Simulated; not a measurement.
# How long does HSE06 take for AgIn16O24?

The system is a supercell of composition AgIn16O24 with a charge of +1 per cell. A run at the HSE06 level (41 atoms, 1×1×1 shifted k mesh) needed 9.8 s, on one NVIDIA H100 GPU and 2 threads of an AMD EPYC 7R13 (Zen 3), building on an earlier run. Every run below took under ten seconds.

Cell: 41 atoms, edges of 8.910 Å, angles of 109.5°, 13.28 Å³ per atom. Single points with forces, computed with an electronic-structure code. Settings: a 1×1×1 shifted k mesh; no spin polarisation. Each one ran with one NVIDIA H100 GPU and 2 threads of an AMD EPYC 7R13 (Zen 3).

| Method | Basis | Gap (eV) | Largest force (eV/Å) | Wall time | Notes |
| --- | --- | --- | --- | --- | --- |
| PBE | PAW (an earlier set), 550 eV | 2.53 | 0.015 | 1.9 s |  |
| r²SCAN | PAW (an earlier set), 500 eV | 2.95 | 0.100 | 2.5 s |  |
| HSE06 | PAW (an earlier set), 420 eV | 3.96 | 0.181 | 9.8 s | started from an earlier run; also populations and analysis of states |

No ratio to PBE is drawn for r²SCAN or HSE06, since the runs differ in settings.

Times are wall-clock times, each measured once on a host shared with other jobs, which makes it rough. Other jobs may have used the GPU too. The program was a development build of December 2026, and later builds may differ in speed. Gaps lie between the cell's highest filled and lowest empty level on the k mesh. The 1×1×1 mesh is coarse, and a denser one would cost more. Results belong to these settings; their convergence is not shown here.
